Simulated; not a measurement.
What PBE and MP2 cost for Ge5H7

Ge5H7 has 12 atoms, and is taken here with a charge of +1 and with spin multiplicity 1. A run at the MP2/def2-TZVP level (282 basis functions) took 22 s, on 4 threads of an Intel Xeon Platinum 8259CL (Cascade Lake), building on an earlier run. Every run below took under a minute.

Neighbour distances: Ge–Ge 2.41 to 2.76 Å, Ge–H 1.53 to 1.79 Å. Single points, run with an electronic-structure code. Settings: def2-TZVP (282 functions); no search from other starts; started from an earlier run. Each one ran with 4 threads of an Intel Xeon Platinum 8259CL (Cascade Lake).

Method      Energy (hartree)  Correlation energy (hartree)  HOMO–LUMO gap (eV)  Wall time  Notes
PBE-D4      −10387.39934      –                             1.51                6.0 s      also forces
B97M-V      −10387.00616      –                             1.73                17 s
r²SCAN-D4   −10388.91081      –                             1.68                9.0 s
PBE0-D4     −10387.65470      –                             2.85                17 s
r²SCANh-D4  −10388.86791      –                             2.19                17 s
MP2         −10381.85008      −1.24663                      –                   22 s       45 frozen orbitals

No ratio to PBE-D4 is drawn for the higher levels, since the runs differ in settings.

The MP2 run was launched with:
    dft run in.yaml --threads 4 --pin off --events-out ev --progress --plain --max-ram 8704MiB

Times are wall-clock times, each measured once on a shared host, where other jobs can slow it. The program was a development build of December 2026, and later builds may differ in speed. The results hold for the settings shown, and need not be converged.
